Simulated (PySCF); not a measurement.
The cost of calculations on C7H11N

C7H11N (SMILES C#CCC=CCCN) has 19 atoms, and is taken here as neutral and with spin multiplicity 1. An NMR calculation at the PBE0/pcSseg-1 level (191 basis functions) needed 33 s in PySCF, on 1 thread of an Arm Neoverse V2. Every run below took under a minute.

Neighbour distances: C–N 1.45 Å, C–C 1.20 to 1.54 Å, N–H 1.01 to 1.02 Å, C–H 1.05 to 1.10 Å. NMR calculations with field gradients, computed with PySCF 2.14.0 (with in-house routines). Settings: pcSseg-1 (191 functions); density fitting. Each one ran with 1 thread of an Arm Neoverse V2.

Method  Mean C shielding (ppm)  Mean H shielding (ppm)  HOMO–LUMO gap (eV)  Wall time  Notes
revPBE  107.1                   28.91                   4.61                24 s       continuum solvent, chloroform; also a triplet excitation
PBE0    109.7                   29.01                   6.97                33 s       also fields on a grid

No ratio is drawn from the two times, since the runs differ in settings.

Each time is the wall time of a single run on a shared host, where other jobs can slow it. Results belong to these settings; their convergence is not shown here.
